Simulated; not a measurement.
What HSE06 and PBE0 cost for CH6BN

CH6BN has 9 atoms, and is taken here with a charge of −1 and with spin multiplicity 2. A run at the PBE0-D4/pcseg-2 level (174 basis functions) finished in 49 s, on 2 threads of an Arm Neoverse N1.

Neighbour distances include: C–N 1.30 Å, B–C 1.54 Å, N–H 1.01 Å, C–H 1.09 Å. Single point with forces, run with an electronic-structure code. Settings: pcseg-2 (174 functions); unrestricted. PBE0-D4 took 49 s on 2 threads of an Arm Neoverse N1. Result: energy −121.14775 hartree.

Another geometry was used too. Neighbour distances include: C–N 1.20 Å, B–C 1.42 Å, N–H 0.93 Å, C–H 1.01 Å. The geometry need not be a minimum. Single point with forces, computed with an electronic-structure code. Settings: ANO-RCC-VTZP (174 functions); unrestricted. HSE06 took 22 s on 2 threads of an Arm Neoverse N1. Result: energy −121.14836 hartree.

The PBE0-D4/pcseg-2 run was launched with:
    dft run in.yaml --threads 2 --pin off --events-out ev --progress --plain --max-ram 4352MiB

Each time is the wall time of a single run on a shared host, where other jobs can slow it. The program was a development build of December 2026, and later builds may differ in speed. Unless noted, its times include a search for a lower state from other starts. The results hold for the settings shown, and need not be converged.
